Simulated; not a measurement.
# What PBE and r²SCAN cost for BH3

The system is a crystal of composition BH3. A relaxation of cell and atoms at the r²SCAN level (8 atoms, 6×6×6 k mesh) took 32 s, on 1 thread of a virtual AMD Turin (Zen 5). Every run below took under a minute.

Starting cell: 8 atoms, space group R-3c, edges of 4.937 Å, angles of 58.7°, 10.31 Å³ per atom. Relaxations of cell and atoms, run with an electronic-structure code. Settings: a 6×6×6 k mesh; no spin polarisation.
- PBE (plane waves to 420 eV with PAW): 11 s on 1 thread of an Intel Xeon 6975P-C (Granite Rapids); relaxed volume 5.54 Å³/atom, no gap
- r²SCAN (plane waves to 500 eV with PAW): 32 s on 1 thread of a virtual AMD Turin (Zen 5); relaxed volume 5.42 Å³/atom, no gap

No ratio is drawn from the two times, since the runs differ in hardware and settings.

The r²SCAN run was launched with `dft run input.yaml --threads 1 --pin off --max-ram 3072MiB --backend cpu --events-out ev --progress --plain --runs-dir out`.

Each time is the wall time of a single run on a host shared with other jobs, which makes it rough. The times of the program are those of a development build of December 2026. The results hold for the settings shown, and need not be converged.
